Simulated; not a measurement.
What LDA and CCSD(T) cost for AlBSiNH6Cl

AlBSiNH6Cl (SMILES [SiH3][NH][AlH][BH]Cl) has 11 atoms, and is taken here as neutral and with spin multiplicity 1. A run at the CCSD(T)/def2-TZVPP level (272 basis functions) finished in 2.3 min, on 4 threads of an Arm Neoverse V2.

Neighbour distances include: B–Cl 1.75 Å, Si–N 1.72 Å, Al–N 1.79 Å, Al–B 2.13 Å. Single points, computed with an electronic-structure code. Each one ran with 4 threads of an Arm Neoverse V2.

Method      Basis                       Energy (hartree)  Correlation energy (hartree)  HOMO–LUMO gap (eV)  Dipole (D)  Wall time  Notes
LDA         def2-TZVPP (272 functions)  −1070.97510       –                             2.81                –           1.4 s
revPBE-D4   def2-TZVPP (272 functions)  −1075.25176       –                             3.07                –           2.3 s
B97M-V      def2-TZVPP (272 functions)  −1075.20897       –                             3.48                –           12 s
r²SCAN-D4   def2-TZVPP (272 functions)  −1075.32271       –                             3.51                1.31        6.0 s      also forces
HSE06-D4    def2-TZVPP (272 functions)  −1074.94320       –                             4.37                –           4.1 s
PBE0-D4     def2-TZVPP (272 functions)  −1074.96928       –                             5.15                –           3.6 s
r²SCANh-D4  def2-TZVPP (272 functions)  −1075.31516       –                             4.29                –           7.0 s
PBE-QIDH    def2-TZVPP (272 functions)  −1074.69546       –                             –                   –           6.5 s      17 frozen orbitals
MP2         def2-QZVPP (504 functions)  −1073.90270       −0.75540                      –                   –           21 s       17 frozen orbitals
RPA@PBE     def2-TZVPP (272 functions)  −1074.28915       −1.24043                      –                   –           6.0 s      17 frozen orbitals
CCSD(T)     def2-TZVPP (272 functions)  −1073.90737       −0.79320                      –                   –           2.3 min    17 frozen orbitals

At the same numerical settings on the same kind of machine, PBE-QIDH/def2-TZVPP took about 4.5 times as long as LDA/def2-TZVPP, RPA@PBE/def2-TZVPP about 4.1 times and CCSD(T)/def2-TZVPP about 96 times. No ratio to LDA/def2-TZVPP is drawn for r²SCAN-D4/def2-TZVPP or MP2/def2-QZVPP, since the runs differ in settings.

The CCSD(T)/def2-TZVPP run was launched with:
    dft run in.yaml --threads 4 --pin off --events-out ev --progress --plain --max-ram 10444MiB

Each time is the wall time of a single run on a shared host, where other jobs can slow it. The program was a development build of December 2026, and later builds may differ in speed. Unless noted, its times include a search for a lower state from other starts. The results hold for the settings shown, and need not be converged.
